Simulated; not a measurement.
# The cost of calculations on Cs2TeI6

The system is a crystal of composition Cs2TeI6. A run at the r²SCAN level (9 atoms, 3×3×3 k mesh) took 31 s, on 1 thread of an Arm Neoverse V1.

Starting cell: 9 atoms, space group Fm-3m, edges of 8.337 Å, angles of 60°, 45.53 Å³ per atom. Relaxation of cell and atoms, computed with an electronic-structure code. Further output: DOS, Bader charges, populations and fields on a grid. Settings: plane waves to 420 eV with PAW; a 4×4×4 k mesh; no spin polarisation; started from an earlier run. PBE took 85 s on 2 threads of an Arm Neoverse V1. Result: relaxed volume 49.04 Å³/atom, gap 1.41 eV.

Another cell: 9 atoms, space group Fm-3m, edges of 8.323 Å, angles of 60°, 45.30 Å³ per atom. Single point with forces, stress and fields on a grid, computed with an electronic-structure code. Settings: plane waves to 500 eV with PAW; a 3×3×3 k mesh; no spin polarisation. r²SCAN took 31 s on 1 thread of an Arm Neoverse V1. Result: gap 1.76 eV, pressure 0.5 GPa, largest force 0.048 eV/Å.

The r²SCAN run was launched with `dft run input.yaml --threads 1 --pin off --max-ram 2560MiB --backend cpu --events-out ev --progress --plain --runs-dir out`.

Each time is the wall time of a single run on a shared host, where other jobs can slow it. The times of the program are those of a development build of December 2026. Gaps are read on the k mesh, which can miss the band edges. The results hold for the settings shown, and need not be converged.
